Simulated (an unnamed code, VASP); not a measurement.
# ReAu3P4 at 2 levels of theory: results, times and hardware

The system is a crystal of composition ReAu3P4. A run at the r²SCAN level (8 atoms, 12×12×2 k mesh) took 18 min in VASP, with 1 MPI rank on an Intel Xeon.

Starting cell: 8 atoms, space group P-6m2, edges of 3.978, 3.978 and 11.510 Å, angles of 90°, 90° and 120°, 19.72 Å³ per atom. Relaxation of cell and atoms, run with the unnamed code. Settings: plane waves to 420 eV with PAW; a 5×5×2 k mesh; no spin polarisation; PBE. Result: relaxed volume 17.07 Å³/atom, no gap.

Another cell: 8 atoms, space group P-6m2, edges of 3.208, 3.208 and 15.194 Å, angles of 90°, 90° and 120°, 16.93 Å³ per atom. Single point with forces and stress, run with VASP 6.6.1. Settings: plane waves to 660 eV with PAW (Au, P, Re); a 12×12×2 k mesh; no spin polarisation. r²SCAN took 18 min with 1 MPI rank on an Intel Xeon. Result: no gap, pressure −1.7 GPa, largest force 0.308 eV/Å.

The time of r²SCAN includes a first step with PBE, which took 5.5 min.

Each step of the r²SCAN run was launched with `mpirun -np 1 vasp_std > vasp.out`.

Times are wall-clock times, each measured once on a host shared with other jobs, which makes it rough. The results hold for the settings shown, and need not be converged.
